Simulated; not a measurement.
# The cost of calculations on Zr4H

The system is a crystal of composition Zr4H. A run at the r²SCAN level (5 atoms, 14×14×4 k mesh) needed 6.7 min, on 1 thread of an Arm Neoverse V2.

Cell: 5 atoms, space group Cm, edges of 3.281, 3.281 and 10.481 Å, angles of 91.9°, 91.9° and 57.4°, 19.00 Å³ per atom. Single points with forces, stress, bands on a path, DOS, Bader charges, populations and fields on a grid, run with an electronic-structure code. Settings: a 14×14×4 k mesh; no spin polarisation. Hardware for each run: 1 thread of an Arm Neoverse V2.

| Method | Basis | Gap (eV) | Pressure (GPa) | Largest force (eV/Å) | Wall time |
| --- | --- | --- | --- | --- | --- |
| PBE | PAW, 420 eV | none | 0.0 | 0.009 | 3.3 min |
| r²SCAN | PAW, 500 eV | none | 0.3 | 0.048 | 6.7 min |

No cost ratio is given, since the runs differ in settings.

The r²SCAN run was launched with `dft run input.yaml --threads 1 --pin off --max-ram 2560MiB --backend cpu --events-out ev --progress --plain --runs-dir out`.

Times are wall-clock times, each measured once on a host shared with other jobs, which makes it rough. The times of the program are those of a development build of December 2026. The results hold for the settings shown, and need not be converged.
